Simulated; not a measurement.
# How long does CCSD(T) take for C5H10O?

C5H10O (SMILES CC1CCC1O) has 16 atoms, and is taken here as neutral and with spin multiplicity 1. A run at the CCSD(T)/def2-SVP level (134 basis functions) took 80 s, on 2 threads of an AMD EPYC (Zen 3). Every run below took under five minutes.

Neighbour distances: C–O 1.39 Å, C–C 1.52 to 1.55 Å, O–H 0.96 Å, C–H 1.10 to 1.11 Å. Single points, computed with an electronic-structure code. Hardware for each run: 2 threads of an AMD EPYC (Zen 3).
- MP2 (def2-TZVPP, 326 functions; 6 frozen orbitals): 34 s; energy −271.19452 hartree, correlation energy −1.09988 hartree
- CCSD(T) (def2-SVP, 134 functions; 6 frozen orbitals): 80 s; energy −270.77702 hartree, correlation energy −0.98539 hartree

No cost ratio is given, since the runs differ in settings.

Another geometry was used too. Neighbour distances: C–O 1.40 Å, C–C 1.52 to 1.55 Å, O–H 0.96 Å, C–H 1.09 to 1.10 Å. Single point, run with an electronic-structure code. Settings: def2-SVP (134 functions); no search from other starts. r²SCAN-D4 took 6.0 s on 2 threads of an AMD EPYC (Zen 3). Result: energy −271.38050 hartree, HOMO–LUMO gap 7.36 eV.

The CCSD(T)/def2-SVP run was launched with `dft run input.yaml --threads 2 --pin off --max-ram 5220MiB --events-out events.jsonl --progress --plain --runs-dir runs`.

Times are wall-clock times, each measured once on a shared host, where other jobs can slow it. The times of the program are those of a development build of December 2026. Unless noted, its times include a search for a lower state from other starts. The results hold for the settings shown, and need not be converged.
